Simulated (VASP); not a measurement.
# How long does r²SCAN take for W8C8HO?

The system is a slab of composition W8C8HO. A run at the r²SCAN level (18 atoms, 2×2×1 k mesh) took 24 min in VASP, with 1 MPI rank on an AMD EPYC 9R45 (Zen 5).

Cell: 18 atoms, edges of 5.731, 5.731 and 15.216 Å, angles of 90°, 90° and 120°. Single point with forces and stress, computed with VASP 6.6.1. Settings: plane waves to 520 eV with PAW (C, H, O, W_sv); a 5×5×1 k mesh; no spin polarisation. PBEsol took 26 min with 1 MPI rank on an Intel Xeon. Result: no gap, largest force 0.198 eV/Å.

Another structure of this composition: 18 atoms, edges of 5.802, 5.802 and 17.244 Å, angles of 90°, 90° and 120°. Single point with forces and stress, run with VASP 6.6.1. Settings: plane waves to 520 eV with PAW (C, H, O, W_sv); a 2×2×1 k mesh; no spin polarisation. r²SCAN took 24 min with 1 MPI rank on an AMD EPYC 9R45 (Zen 5). Result: no gap, largest force 5.996 eV/Å.

The forces show that the atoms are well away from equilibrium. The time of r²SCAN includes a first step with PBE, which took 5.9 min.

Each step of the r²SCAN run was launched with `mpirun -np 1 vasp_std > vasp.out`.

Times are wall-clock times, each measured once on a host shared with other jobs, which makes it rough. The 2×2×1 mesh is coarse, and a denser one would cost more. Results belong to these settings; their convergence is not shown here.
